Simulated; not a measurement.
# How long does B2PLYP take for C2H3F3O2Si?

C2H3F3O2Si (SMILES CC(=O)O[Si](F)(F)F) has 11 atoms, and is taken here as neutral and with spin multiplicity 3, which need not be its ground state. A run at the B2PLYP/cc-pVTZ level (286 basis functions) took 60 s, on 4 threads of an Arm Neoverse V2. Every run below took under five minutes.

Neighbour distances include: Si–F 1.56 to 1.57 Å, Si–O 1.64 Å, C–O 1.20 to 1.36 Å, C–C 1.49 Å. Single points with forces, computed with an electronic-structure code. Settings: unrestricted. Each one ran with 4 threads of an Arm Neoverse V2.

| Method | Basis | Energy (hartree) | Dipole (D) | Wall time | Notes |
| --- | --- | --- | --- | --- | --- |
| r²SCANh-D4 | 6-31++G** (166 functions) | −817.27371 | 2.19 | 39 s |  |
| B2PLYP | cc-pVTZ (286 functions) | −817.34725 | – | 60 s | 12 frozen orbitals |

No cost ratio is given, since the runs differ in settings.

The B2PLYP/cc-pVTZ run was launched with `dft run in.yaml --threads 4 --pin off --events-out ev --progress --plain --max-ram 11315MiB`.

Times are wall-clock times, each measured once on a shared host, where other jobs can slow it. The program was a development build of December 2026, and later builds may differ in speed. Unless noted, its times include a search for a lower state from other starts. Results belong to these settings; their convergence is not shown here.
